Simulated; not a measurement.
# How long does r²SCAN take for Mo7Cu?

The system is a crystal of composition Mo7Cu. A run at the r²SCAN level (8 atoms, 10×10×4 k mesh) took 62 s, on 1 thread of an Intel Xeon at 2.7 GHz. Every run below took under five minutes.

Cell: 8 atoms, space group P4/mmm, edges of 3.187, 3.187 and 12.089 Å, angles of 90°, 15.35 Å³ per atom. Single points with forces and stress, run with an electronic-structure code. Settings: no spin polarisation. Hardware for each run: 1 thread of an Intel Xeon at 2.7 GHz.

| Method | Basis | k mesh | Gap (eV) | Pressure (GPa) | Largest force (eV/Å) | Wall time |
| --- | --- | --- | --- | --- | --- | --- |
| PBE | PAW, 420 eV | 6×6×2 | none | 0.2 | 0.129 | 8.3 s |
| r²SCAN | PAW, 500 eV | 10×10×4 | none | −3.0 | 0.104 | 62 s |

No ratio is drawn from the two times, since the runs differ in settings.

The r²SCAN run was launched with `dft run input.yaml --threads 1 --pin off --max-ram 2560MiB --backend cpu --events-out ev --progress --plain --runs-dir out`.

Each time is the wall time of a single run on a shared host, where other jobs can slow it. The program was a development build of December 2026, and later builds may differ in speed. The results hold for the settings shown, and need not be converged.
